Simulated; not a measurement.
Timings for MnO2: PBE, CCSD(T) and more

MnO2 has 3 atoms, and is taken here with a charge of +1 and with spin multiplicity 3, which need not be its ground state. A run at the CCSD(T)/def2-TZVPP level (126 basis functions) needed 18 s, on 4 threads of an Intel Xeon at 2.6 GHz, building on an earlier run. Every run below took under a minute.

Neighbour distances: Mn–O 1.76 Å, O–O 1.35 Å. Single points, run with an electronic-structure code. Settings: unrestricted; no search from other starts; started from an earlier run. Each one ran with 4 threads of an Intel Xeon at 2.6 GHz.

Method      Basis                       Energy (hartree)  Correlation energy (hartree)  Wall time  Notes
BLYP-D4     def2-TZVP (107 functions)   −1301.15376       –                             2.1 s
PBE-D4      def2-TZVP (107 functions)   −1300.72721       –                             2.1 s
r²SCAN-D4   def2-TZVP (107 functions)   −1301.00156       –                             8.5 s
HF          def2-TZVP (107 functions)   −1299.13943       –                             2.1 s
BHLYP-D4    def2-TZVP (107 functions)   −1300.95134       –                             7.0 s
HSE06-D4    def2-TZVP (107 functions)   −1300.68853       –                             3.3 s
r²SCANh-D4  def2-TZVP (107 functions)   −1300.96569       –                             9.5 s
MP2         def2-TZVP (107 functions)   −1299.96613       −0.82669                      2.4 s      7 frozen orbitals
RPA@PBE     def2-TZVP (107 functions)   −1300.36585       −1.40150                      1.9 s      7 frozen orbitals
CCSD(T)     def2-TZVPP (126 functions)  −1300.13093       −0.98624                      18 s       7 frozen orbitals

No ratio to PBE-D4/def2-TZVP is drawn for the higher levels, because of different settings or a start from an earlier run. ⟨S²⟩ of the unrestricted determinant reaches 3.72, against 2.00 for a pure spin state. The T1 diagnostic reaches 0.065, so coupled cluster is less dependable here than usual.

The CCSD(T)/def2-TZVPP run was launched with:
    dft run in.yaml --threads 4 --pin off --events-out ev --progress --plain --max-ram 3916MiB

Times are wall-clock times, each measured once on a shared host, where other jobs can slow it. The program was a development build of December 2026, and later builds may differ in speed. Results belong to these settings; their convergence is not shown here.
